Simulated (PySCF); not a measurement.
# The cost of calculations on C3H8AsB

C3H8AsB (SMILES CC=CB[AsH2]) has 13 atoms, and is taken here as neutral and with spin multiplicity 1. A run at the B3LYP/6-31G** level (128 basis functions) needed 2.2 min in PySCF, on 1 thread of an Intel Xeon at 2.7 GHz. Every run below took under five minutes.

Neighbour distances include: B–As 2.04 Å, C–C 1.34 to 1.49 Å, B–C 1.54 Å, As–H 1.51 Å. Single points with forces, run with PySCF 2.14.0. Hardware for each run: 1 thread of an Intel Xeon at 2.7 GHz.

| Method | Basis | Energy (hartree) | HOMO–LUMO gap (eV) | Dipole (D) | Wall time |
| --- | --- | --- | --- | --- | --- |
| HF | def2-SVP (128 functions) | −2376.72270 | 10.76 | 2.85 | 35 s |
| B3LYP | 6-31G** (128 functions) | −2379.57814 | 4.36 | 2.97 | 2.2 min |
| PBE0 | def2-SVP (128 functions) | −2378.97479 | 4.58 | 2.83 | 1.7 min |

With matching settings and hardware, PBE0/def2-SVP took about 2.9 times as long as HF/def2-SVP. No ratio to HF/def2-SVP is drawn for B3LYP/6-31G**, since the runs differ in settings.

The B3LYP/6-31G** run was launched with `OMP_NUM_THREADS=1 python run.py`.

Times are wall-clock times, each measured once on a host shared with other jobs, which makes it rough. The results hold for the settings shown, and need not be converged.
